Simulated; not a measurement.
# What HF and r²SCAN cost for MgSi2H6O2

MgSi2H6O2 (SMILES [MgH3][O][Si]O[SiH3]) has 11 atoms, and is taken here as neutral and with spin multiplicity 3, which need not be its ground state. A run at the r²SCAN-D4/def2-SVP level (112 basis functions) finished in 5.1 s, on 2 threads of an Arm Neoverse V2. Every run below took under ten seconds.

Neighbour distances: Si–O 1.52 to 1.64 Å, Mg–O 1.95 Å, Si–H 1.46 to 1.47 Å, Mg–H 1.68 to 1.77 Å. Single points, run with an electronic-structure code. Settings: unrestricted. Each one ran with 2 threads of an Arm Neoverse V2.
- r²SCAN-D4 (def2-SVP, 112 functions; no search from other starts): 5.1 s; energy −932.51977 hartree
- HF (STO-3G, 43 functions): 0.74 s; energy −919.29804 hartree

No cost ratio is given, since the runs differ in settings.

The r²SCAN-D4/def2-SVP run was launched with `dft run input.yaml --threads 2 --pin off --max-ram 5220MiB --events-out events.jsonl --progress --plain --runs-dir runs`.

Each time is the wall time of a single run on a host shared with other jobs, which makes it rough. The times of the program are those of a development build of December 2026. Unless noted, its times include a search for a lower state from other starts. Results belong to these settings; their convergence is not shown here.
